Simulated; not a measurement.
C3H5NO at 11 levels of theory: results, times and hardware

C3H5NO (SMILES N=CC1CO1) has 10 atoms, and is taken here as neutral and with spin multiplicity 1. A run at the CCSD(T)/def2-TZVPP level (225 basis functions) took 51 s, on 2 threads of an AMD EPYC 9B45 (Zen 5). Every run below took under a minute.

Neighbour distances include: C–O 1.41 to 1.42 Å, C–N 1.26 Å, C–C 1.47 Å, N–H 1.02 Å. Single points, run with an electronic-structure code. Hardware for each run: 2 threads of an AMD EPYC 9B45 (Zen 5).

Method      Basis                       Energy (hartree)  Correlation energy (hartree)  HOMO–LUMO gap (eV)  Dipole (D)  Wall time  Notes
LDA         def2-TZVPP (225 functions)  −245.26905        –                             4.44                –           0.65 s
revPBE-D4   def2-TZVPP (225 functions)  −247.28850        –                             4.65                –           1.1 s
B97M-V      def2-TZVPP (225 functions)  −247.30740        –                             5.45                –           3.9 s
r²SCAN-D4   def2-TZVPP (225 functions)  −247.19815        –                             5.14                1.96        2.1 s      also forces
HSE06-D4    def2-TZVPP (225 functions)  −247.04231        –                             6.49                –           1.6 s
PBE0-D4     def2-TZVPP (225 functions)  −247.05548        –                             7.29                –           1.3 s
r²SCAN0-D4  def2-TZVPP (225 functions)  −247.16374        –                             7.63                –           1.9 s
PBE-QIDH    def2-TZVPP (225 functions)  −247.00942        –                             –                   –           2.9 s      5 frozen orbitals
MP2         def2-QZVPP (435 functions)  −246.85155        −0.98451                      –                   –           11 s       5 frozen orbitals
RPA@PBE     def2-TZVPP (225 functions)  −247.26029        −1.45721                      –                   –           2.6 s      5 frozen orbitals
CCSD(T)     def2-TZVPP (225 functions)  −246.84314        −0.98737                      –                   –           51 s       5 frozen orbitals

With matching settings and hardware, PBE-QIDH/def2-TZVPP took about 2.7 times as long as revPBE-D4/def2-TZVPP, RPA@PBE/def2-TZVPP about 2.5 times and CCSD(T)/def2-TZVPP about 49 times. No ratio to revPBE-D4/def2-TZVPP is drawn for r²SCAN-D4/def2-TZVPP or MP2/def2-QZVPP, since the runs differ in settings.

The CCSD(T)/def2-TZVPP run was launched with:
    dft run in.yaml --threads 2 --pin off --events-out ev --progress --plain --max-ram 4352MiB

Each time is the wall time of a single run on a shared host, where other jobs can slow it. The times of the program are those of a development build of December 2026. Unless noted, its times include a search for a lower state from other starts. Results belong to these settings; their convergence is not shown here.
